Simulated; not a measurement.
# The cost of calculations on SnSiH3SF3

SnSiH3SF3 has 9 atoms, and is taken here with a charge of +1 and with spin multiplicity 2. A run at the CCSD(T)/def2-SVP level (119 basis functions) took 5.5 s, on one NVIDIA H100 GPU and 2 threads of an AMD EPYC 7R13 (Zen 3), building on an earlier run. Every run below took under a minute.

Neighbour distances: Sn–S 2.39 Å, Sn–F 1.94 to 1.95 Å, Si–S 2.20 Å, Si–H 1.50 Å. Single points, computed with an electronic-structure code. Settings: unrestricted; no search from other starts; core potential.

| Method | Basis | Energy (hartree) | Correlation energy (hartree) | Wall time | Hardware | Notes |
| --- | --- | --- | --- | --- | --- | --- |
| PBE-D4 | def2-TZVP (235 functions) | −1202.64370 | – | 7.0 s | 2 threads, AMD EPYC 7R13 (Zen 3) | started from an earlier run |
| PBE0-D4 | def2-TZVP (235 functions) | −1202.69213 | – | 15 s | 2 threads, AMD EPYC 7R13 (Zen 3) |  |
| B2PLYP | def2-TZVP (235 functions) | −1202.61306 | – | 16 s | 2 threads, AMD EPYC 7R13 (Zen 3) | 17 frozen orbitals; started from an earlier run |
| CCSD(T) | def2-SVP (119 functions) | −1200.10115 | −0.94268 | 5.5 s | 1 × NVIDIA H100 + 2 threads, AMD EPYC 7R13 (Zen 3) | 17 frozen orbitals; started from an earlier run |

No ratio to PBE-D4/def2-TZVP is drawn for PBE0-D4/def2-TZVP, B2PLYP/def2-TZVP or CCSD(T)/def2-SVP, because of different hardware or settings or a start from an earlier run.

The CCSD(T)/def2-SVP run was launched with `dft run in.yaml --threads 2 --pin off --events-out ev --progress --plain --max-ram 32768MiB --backend cuda --devices 0, --max-vram 18GiB`.

Each time is the wall time of a single run on a host shared with other jobs, which makes it rough. Other jobs may have used the GPU too. The program was a development build of December 2026, and later builds may differ in speed. Results belong to these settings; their convergence is not shown here.
